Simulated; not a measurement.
Timings for Cd36GeS35: PBE, HSE06 and more

The system is a supercell of composition Cd36GeS35. A run at the HSE06 level (72 atoms, 1×1×1 shifted k mesh) took 61 s, on one NVIDIA H100 GPU and 4 threads of an AMD EPYC 7R13 (Zen 3), building on an earlier run. Every run below took under five minutes.

Cell: 72 atoms, edges of 12.492, 12.492 and 13.535 Å, angles of 90°, 90° and 120°, 25.40 Å³ per atom. Single points with forces, computed with an electronic-structure code. Settings: a 1×1×1 shifted k mesh; no spin polarisation. Hardware for each run: one NVIDIA H100 GPU and 4 threads of an AMD EPYC 7R13 (Zen 3).

Method  Basis                         Gap (eV)  Largest force (eV/Å)  Wall time  Notes
PBE     PAW (an earlier set), 420 eV  0.37      0.017                 7.4 s      started from an earlier run
r²SCAN  PAW (an earlier set), 500 eV  0.50      0.040                 7.4 s
HSE06   PAW (an earlier set), 420 eV  0.98      0.157                 61 s       started from an earlier run; also populations and analysis of states

No ratio to PBE is drawn for r²SCAN or HSE06, since the runs differ in settings. The gap is 0.61 eV wider with HSE06 than with PBE.

Times are wall-clock times, each measured once on a host shared with other jobs, which makes it rough. Other jobs may have used the GPU too. The program was a development build of December 2026, and later builds may differ in speed. Gaps lie between the cell's highest filled and lowest empty level on the k mesh. Results belong to these settings; their convergence is not shown here.
